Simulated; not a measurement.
Timings for Cr2CuO4: PBE and r²SCAN

The system is a crystal of composition Cr2CuO4. A relaxation of cell and atoms at the r²SCAN level (14 atoms, 8×8×8 k mesh) needed 14 min, on 1 thread of an Arm Neoverse V1.

Starting cell: 14 atoms, space group Fd-3m, edges of 5.911 Å, angles of 60°, 10.43 Å³ per atom. Relaxations of cell and atoms, computed with an electronic-structure code. Further output: populations. Settings: an 8×8×8 k mesh; spin-polarised. Each run used 1 thread of an Arm Neoverse V1.

Method  Basis        Relaxed volume (Å³/atom)  Gap (eV)  Net moment (μB)  Wall time
PBE     PAW, 420 eV  10.44                     none      10.00            4.6 min
r²SCAN  PAW, 500 eV  10.20                     none      10.00            14 min

No cost ratio is given, since the runs differ in settings.

The r²SCAN run was launched with:
    dft run input.yaml --threads 1 --pin off --max-ram 2560MiB --backend cpu --events-out ev --progress --plain --runs-dir out

Times are wall-clock times, each measured once on a shared host, where other jobs can slow it. The times of the program are those of a development build of December 2026. With spin, its times can include a search for a lower state. Some runs may not have reached the lowest state. Results belong to these settings; their convergence is not shown here.
